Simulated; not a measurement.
# Ti2S at 9 levels of theory: results, times and hardware

Ti2S has 3 atoms, and is taken here as neutral and with spin multiplicity 1. A run at the RPA@PBE/def2-TZVP level (127 basis functions) finished in 7.5 s, on 4 threads of an Arm Neoverse V2, building on an earlier run. Every run below took under ten seconds.

Neighbour distances: Ti–Ti 2.10 Å, Ti–S 2.27 Å. Single points, run with an electronic-structure code. Settings: def2-TZVP (127 functions); started from an earlier run. Each one ran with 4 threads of an Arm Neoverse V2.

| Method | Energy (hartree) | Correlation energy (hartree) | HOMO–LUMO gap (eV) | Wall time | Notes |
| --- | --- | --- | --- | --- | --- |
| PBE-D4 | −2096.49892 | – | 0.28 | 1.1 s | no search from other starts |
| r²SCAN-D4 | −2096.99209 | – | 0.70 | 3.2 s | no search from other starts |
| HF | −2094.23694 | – | 6.47 | 4.7 s | no search from other starts |
| B3LYP-D4 | −2097.12318 | – | 2.28 | 1.8 s | no search from other starts |
| HSE06-D4 | −2096.49992 | – | 1.98 | 1.6 s | no search from other starts |
| PBE0-D4 | −2096.52187 | – | 2.75 | 3.3 s |  |
| PBE-QIDH | −2096.15321 | – | – | 6.5 s | 15 frozen orbitals; no search from other starts |
| MP2 | −2095.07029 | −0.83331 | – | 9.0 s | 15 frozen orbitals; no search from other starts |
| RPA@PBE | −2095.55997 | −1.45854 | – | 7.5 s | 15 frozen orbitals; no search from other starts |

No ratio to PBE-D4 is drawn for the higher levels, because of different settings or a start from an earlier run.

The RPA@PBE run was launched with `dft run in.yaml --threads 4 --pin off --events-out ev --progress --plain --max-ram 3916MiB`.

Times are wall-clock times, each measured once on a shared host, where other jobs can slow it. The program was a development build of December 2026, and later builds may differ in speed. Unless noted, its times include a search for a lower state from other starts. Results belong to these settings; their convergence is not shown here.
